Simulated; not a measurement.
# What PBE and CCSD(T) cost for TiSiH7O7F

TiSiH7O7F has 17 atoms, and is taken here as neutral and with spin multiplicity 1. A run at the CCSD(T)/def2-TZVPP level needed 50 s, on one NVIDIA H100 GPU and 4 threads of an AMD EPYC 7R13 (Zen 3). Every run below took under a minute.

Neighbour distances include: Ti–F 2.12 Å, Ti–O 1.76 to 2.07 Å, Si–O 1.64 to 1.66 Å, Ti–H 2.16 Å. The geometry comes from a search for a transition state. Single points, computed with an electronic-structure code. Settings: def2-TZVPP. Hardware for each run: one NVIDIA H100 GPU and 4 threads of an AMD EPYC 7R13 (Zen 3).

| Method | Energy (hartree) | Dipole (D) | Wall time | Notes |
| --- | --- | --- | --- | --- |
| LDA | −1762.81141 | 3.69 | 2.6 s | also forces |
| PBE-D4 | −1769.36752 | 3.58 | 2.4 s | also forces |
| B97M-V | −1769.86851 | 3.63 | 3.9 s | also forces |
| r²SCAN-D4 | −1770.03127 | 3.65 | 2.5 s | also forces |
| B3LYP-D4 | −1770.41737 | 3.73 | 2.5 s | also forces |
| PBE0-D4 | −1769.38151 | 3.73 | 2.5 s | also forces |
| ωB97M-V | −1770.09955 | 3.77 | 4.3 s | also forces |
| B2PLYP | −1769.69490 | – | 3.4 s |  |
| MP2 | −1768.15062 | – | 2.3 s |  |
| CCSD(T) | −1768.25774 | – | 50 s |  |

No ratio to PBE-D4 is drawn for the higher levels, because of different settings or a GPU on a shared host.

Times are wall-clock times, each measured once on a host shared with other jobs, which makes it rough. Other jobs may have used the GPU too. The times of the program are those of a development build of December 2026. Unless noted, its times include a search for a lower state from other starts. Results belong to these settings; their convergence is not shown here.
